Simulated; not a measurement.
# The cost of calculations on NaNH

NaNH has 3 atoms, and is taken here as neutral and with spin multiplicity 4, which need not be its ground state. A run at the PBE0-D4/aug-cc-pVTZ level (119 basis functions) needed 4.5 s, on 1 thread of an Arm Neoverse V2. Every run below took under ten seconds.

Neighbour distances: Na–H 1.68 Å. No bond of normal length joins N and NaH, which come within 1.57 Å. Single points with forces, computed with an electronic-structure code. Settings: aug-cc-pVTZ (119 functions); unrestricted.
- HF: 1.9 s on 1 thread of an Arm Neoverse V1; energy −216.76075 hartree, dipole 3.89 D
- PBE0-D4: 4.5 s on 1 thread of an Arm Neoverse V2; energy −217.29550 hartree, dipole 5.00 D

No cost ratio is given, since the runs differ in hardware. ⟨S²⟩ of the unrestricted determinant reaches 3.96, against 3.75 for a pure spin state.

The PBE0-D4 run was launched with `dft run input.yaml --threads 1 --pin off --max-ram 2560MiB --backend cpu --events-out ev --progress --plain --runs-dir out`.

Each time is the wall time of a single run on a shared host, where other jobs can slow it. The program was a development build of December 2026, and later builds may differ in speed. Unless noted, its times include a search for a lower state from other starts. Results belong to these settings; their convergence is not shown here.
